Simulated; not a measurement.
# The cost of calculations on Ti4B6

The system is a slab of composition Ti4B6. A run at the r²SCAN level (10 atoms, 12×12×1 k mesh) needed 41 s, on 1 thread of an Intel Xeon Platinum 8375C (Ice Lake).

Cell: 10 atoms, edges of 3.017, 3.017 and 24.557 Å, angles of 90°, 90° and 120°. Single points with forces, stress and fields on a grid, run with an electronic-structure code. Settings: a 12×12×1 k mesh; no spin polarisation. Each run used 1 thread of an Intel Xeon Platinum 8375C (Ice Lake).

| Method | Basis | Gap (eV) | Largest force (eV/Å) | Wall time |
| --- | --- | --- | --- | --- |
| PBE | PAW, 420 eV | none | 0.528 | 17 s |
| PBEsol | PAW, 420 eV | none | 0.850 | 20 s |
| r²SCAN | PAW, 500 eV | none | 0.593 | 41 s |

No ratio to PBE is drawn for r²SCAN, since the runs differ in settings. The forces show that the atoms are well away from equilibrium.

The r²SCAN run was launched with `dft run input.yaml --threads 1 --pin off --max-ram 3072MiB --backend cpu --events-out ev --progress --plain --runs-dir out`.

Times are wall-clock times, each measured once on a shared host, where other jobs can slow it. The times of the program are those of a development build of December 2026. Results belong to these settings; their convergence is not shown here.
